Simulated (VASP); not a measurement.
CdI at 2 levels of theory: results, times and hardware

The system is a crystal of composition CdI. A run at the r²SCAN level (2 atoms, 7×7×7 k mesh) took 69 s in VASP, with 1 MPI rank on an Intel Xeon Platinum 8481C (Sapphire Rapids).

Starting cell: 2 atoms, space group Pm-3m, edges of 4.084 Å, angles of 90°, 34.07 Å³ per atom. Relaxation of cell and atoms, computed with VASP 6.6.1. Settings: plane waves to 600 eV with PAW (Cd, I); a 14×14×14 k mesh; no spin polarisation. PBE took 1.9 min with 1 MPI rank on an Intel Xeon 6975P-C (Granite Rapids). Result: relaxed volume 31.34 Å³/atom, no gap.

Another cell: 2 atoms, space group Pm-3m, edges of 3.861 Å, angles of 90°, 28.79 Å³ per atom. Single point, run with VASP 6.6.1. Settings: plane waves to 550 eV with PAW (Cd, I); a 7×7×7 k mesh; no spin polarisation. r²SCAN took 69 s with 1 MPI rank on an Intel Xeon Platinum 8481C (Sapphire Rapids). Result: no gap, pressure 1.7 GPa.

The time of r²SCAN includes a first step with PBE, which took 14 s.

Each step of the r²SCAN run was launched with:
    mpirun -np 1 vasp_std > vasp.out

Each time is the wall time of a single run on a host shared with other jobs, which makes it rough. The results hold for the settings shown, and need not be converged.
